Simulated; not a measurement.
What r²SCAN and CCSD(T) cost for BSi3H8Cl

BSi3H8Cl (SMILES B[SiH]([SiH3])[SiH2]Cl) has 13 atoms, and is taken here as neutral and with spin multiplicity 1. A run at the CCSD(T)/def2-SVP level (126 basis functions) took 27 s, on 2 threads of an AMD EPYC (Zen 3). Every run below took under a minute.

Neighbour distances include: Si–Cl 2.08 Å, Si–Si 2.34 to 2.36 Å, B–Si 1.99 Å, Si–H 1.49 to 1.50 Å. Single points, run with an electronic-structure code. Each run used 2 threads of an AMD EPYC (Zen 3).

Method   Basis                       Energy (hartree)  Correlation energy (hartree)  Wall time  Notes
MP2      def2-TZVPP (311 functions)  −1356.36966       −0.66353                      27 s       21 frozen orbitals
CCSD(T)  def2-SVP (126 functions)    −1355.82930       −0.61633                      27 s       21 frozen orbitals

No cost ratio is given, since the runs differ in settings.

Another geometry was used too. Neighbour distances include: Si–Cl 2.04 Å, Si–Si 2.34 to 2.35 Å, B–Si 1.94 Å, Si–H 1.46 to 1.49 Å. Single point, run with an electronic-structure code. Settings: def2-SVP (126 functions); no search from other starts. r²SCAN-D4 took 5.7 s on 2 threads of an AMD EPYC (Zen 3). Result: energy −1357.76982 hartree, HOMO–LUMO gap 3.77 eV.

The CCSD(T)/def2-SVP run was launched with:
    dft run input.yaml --threads 2 --pin off --max-ram 5220MiB --events-out events.jsonl --progress --plain --runs-dir runs

Each time is the wall time of a single run on a shared host, where other jobs can slow it. The times of the program are those of a development build of December 2026. Unless noted, its times include a search for a lower state from other starts. Results belong to these settings; their convergence is not shown here.
